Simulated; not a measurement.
# Timings for CHLiN: PBE, CCSD(T) and more

CHLiN has 4 atoms, and is taken here as neutral and with spin multiplicity 2. A run at the CCSD(T)/def2-TZVPP level (95 basis functions) needed 5.5 s, on 2 threads of an AMD EPYC 7B13 (Zen 3).

Neighbour distances: C–N 1.22 Å, Li–C 1.88 Å, N–H 1.03 Å. Single points, computed with an electronic-structure code. Settings: def2-TZVPP (95 functions); unrestricted. Each one ran with 2 threads of an AMD EPYC 7B13 (Zen 3).

| Method | Energy (hartree) | Correlation energy (hartree) | Wall time | Notes |
| --- | --- | --- | --- | --- |
| PBE-D4 | −100.80842 | – | 4.2 s |  |
| r²SCAN-D4 | −100.88319 | – | 6.0 s |  |
| B3LYP-D4 | −100.95475 | – | 2.3 s |  |
| PBE0-D4 | −100.80850 | – | 2.0 s |  |
| ωB97M-V | −100.89950 | – | 5.5 s |  |
| CCSD(T) | −100.72805 | −0.40975 | 5.5 s | 2 frozen orbitals |

No ratio to PBE-D4 is drawn for the higher levels, because of different settings or searches for a lower state.

The CCSD(T) run was launched with `dft run in.yaml --threads 2 --pin off --events-out ev --progress --plain --max-ram 4352MiB`.

Times are wall-clock times, each measured once on a shared host, where other jobs can slow it. The program was a development build of December 2026, and later builds may differ in speed. Unless noted, its times include a search for a lower state from other starts. The results hold for the settings shown, and need not be converged.
